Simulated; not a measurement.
# The cost of calculations on BSiH4O2F

BSiH4O2F has 9 atoms, and is taken here with a charge of −1 and with spin multiplicity 2. A run at the MP2/def2-SVP level (94 basis functions) took 1.6 s, on 1 thread of an Intel Xeon 6975P-C (Granite Rapids). Every run below took under ten seconds.

Neighbour distances include: Si–O 1.73 Å, B–Si 1.98 Å, B–F 1.41 Å, B–O 1.42 Å. Single points, computed with an electronic-structure code. Settings: def2-SVP (94 functions); unrestricted. Hardware for each run: 1 thread of an Intel Xeon 6975P-C (Granite Rapids).
- PBE: 2.0 s; energy −566.40164 hartree
- HF: 1.1 s; energy −564.88927 hartree
- B3LYP: 3.0 s; energy −566.87073 hartree
- MP2 (9 frozen orbitals): 1.6 s; energy −565.63664 hartree, correlation energy −0.74737 hartree

No ratio to PBE is drawn for B3LYP or MP2, because of searches for a lower state.

The MP2 run was launched with `dft run molecule.yaml --threads 1 --pin off --max-ram 3480MiB --events-out events.jsonl --progress --plain --runs-dir runs`.

Times are wall-clock times, each measured once on a shared host, where other jobs can slow it. The times of the program are those of a development build of December 2026. Unless noted, its times include a search for a lower state from other starts. Results belong to these settings; their convergence is not shown here.
